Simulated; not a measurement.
# Timings for Ba8Hf8CO24: r²SCAN and HSE06

The system is a supercell of composition Ba8Hf8CO24. A run at the HSE06 level (41 atoms, 1×1×1 shifted k mesh) took 1.9 min, on 8 threads of an Intel Xeon Platinum 8488C (Sapphire Rapids). Every run below took under five minutes.

Cell: 41 atoms, edges of 8.315 Å, angles of 90°, 14.02 Å³ per atom. Single points with forces, populations and analysis of states, run with an electronic-structure code. Settings: a 1×1×1 shifted k mesh; no spin polarisation; symmetry off. Each run used 8 threads of an Intel Xeon Platinum 8488C (Sapphire Rapids).

| Method | Basis | Gap (eV) | Largest force (eV/Å) | Wall time |
| --- | --- | --- | --- | --- |
| r²SCAN | PAW, 500 eV | 0.89 | 0.239 | 15 s |
| HSE06 | PAW, 420 eV | 1.98 | 0.625 | 1.9 min |

No ratio is drawn from the two times, since the runs differ in settings.

The HSE06 run was launched with `dft run in.yaml --threads 8 --pin off --max-ram 13300MiB --runs-dir r --events-out ev --progress --plain`.

Each time is the wall time of a single run on a host shared with other jobs, which makes it rough. The times of the program are those of a development build of December 2026. Gaps lie between the cell's highest filled and lowest empty level on the k mesh. The 1×1×1 mesh is coarse, and a denser one would cost more. The results hold for the settings shown, and need not be converged.
